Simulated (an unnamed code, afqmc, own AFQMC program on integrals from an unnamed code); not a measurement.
# What PBE and CCSD(T) cost for Ga2Si

Ga2Si has 3 atoms, and is taken here as neutral and with spin multiplicity 1. A run at the CCSD(T)/def2-TZVPP level (138 basis functions) finished in 22 s in the unnamed code, on 1 thread of an Arm Neoverse V2.

Neighbour distances: Ga–Si 2.55 Å. Single points, computed with the unnamed code. Each one ran with 1 thread of an Arm Neoverse V2.

| Method | Basis | Energy (hartree) | Correlation energy (hartree) | Wall time | Notes |
| --- | --- | --- | --- | --- | --- |
| PBE | cc-pVDZ (72 functions) | −4138.34911 | – | 37 s | unrestricted |
| r²SCAN | cc-pVDZ (72 functions) | −4139.01156 | – | 84 s | unrestricted |
| HF | cc-pVDZ (72 functions) | −4135.31455 | – | 20 s | unrestricted |
| B3LYP | cc-pVDZ (72 functions) | −4139.19480 | – | 40 s | unrestricted |
| PBE0 | cc-pVDZ (72 functions) | −4138.44448 | – | 38 s | unrestricted |
| ωB97M-V | cc-pVDZ (72 functions) | −4138.84070 | – | 57 s | unrestricted |
| B2PLYP | cc-pVDZ (72 functions) | −4138.11255 | – | 59 s | 33 frozen orbitals; unrestricted |
| MP2 | def2-QZVPP (248 functions) | −4135.64206 | −0.20778 | 63 s | 33 frozen orbitals |
| CCSD(T) | def2-TZVPP (138 functions) | −4135.59434 | −0.24790 | 22 s | 33 frozen orbitals |

No ratio to PBE/cc-pVDZ is drawn for the higher levels, because of different settings or searches for a lower state. ⟨S²⟩ of the unrestricted determinant reaches 1.02, against 0.00 for a pure spin state.

The geometry is the same as above. Single point, computed with afqmc (an in-house AFQMC program). Settings: cc-pVDZ (72 functions); 10 correlated electrons; integrals made beforehand. AFQMC/HF (phaseless, with the HF trial state; statistical error 1.77 millihartree) result: energy −4135.49365 hartree.

Another geometry was used too. Neighbour distances: Ga–Si 2.55 Å. No bond of normal length joins Ga and GaSi, which come within 4.05 Å. The geometry need not be a minimum. Single points, run with the unnamed code. Settings: cc-pVDZ (72 functions). Hardware for each run: 1 thread of an AMD EPYC 9R45 (Zen 5).

| Method | Energy (hartree) | Correlation energy (hartree) | Wall time | Notes |
| --- | --- | --- | --- | --- |
| PBE | −4138.29698 | – | 17 s | unrestricted |
| CCSDT(Q) | −4135.45077 | −0.23685 | 43 s | 33 frozen orbitals |

No cost ratio is given, since the runs differ in settings. ⟨S²⟩ of the unrestricted determinant reaches 1.01, against 0.00 for a pure spin state. The T1 diagnostic reaches 0.067, so coupled cluster is less dependable here than usual.

The CCSD(T)/def2-TZVPP run was launched with `dft run in.yaml --threads 1 --pin off --events-out ev --progress --plain --max-ram 1843MiB`.

Times are wall-clock times, each measured once on a host shared with other jobs, which makes it rough. The unnamed code was a development build of December 2026, and later builds may differ in speed. Unless noted, its times include a search for a lower state from other starts. Results belong to these settings; their convergence is not shown here.
